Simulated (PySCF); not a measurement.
# C6H10Si at 2 levels of theory: results, times and hardware

C6H10Si (SMILES CC1=CC([SiH3])C=C1) has 17 atoms, and is taken here as neutral and with spin multiplicity 1. An NMR calculation at the PBE0/pcSseg-1 level (176 basis functions) finished in 22 s in PySCF, on 1 thread of an Arm Neoverse V1. Every run below took under a minute.

Neighbour distances: Si–C 1.91 Å, C–C 1.36 to 1.49 Å, Si–H 1.49 to 1.50 Å, C–H 1.09 to 1.10 Å. NMR calculations, run with PySCF 2.14.0 (with in-house routines). Settings: pcSseg-1 (176 functions); density fitting.

| Method | Mean C shielding (ppm) | Mean H shielding (ppm) | HOMO–LUMO gap (eV) | Wall time | Hardware | Notes |
| --- | --- | --- | --- | --- | --- | --- |
| CAM-B3LYP | 74.3 | 27.22 | 8.26 | 24 s | 1 thread, Arm Neoverse V2 | continuum solvent, acetonitrile |
| PBE0 | 79.0 | 27.19 | 5.88 | 22 s | 1 thread, Arm Neoverse V1 |  |

No cost ratio is given, since the runs differ in hardware and settings.

Times are wall-clock times, each measured once on a shared host, where other jobs can slow it. Results belong to these settings; their convergence is not shown here.
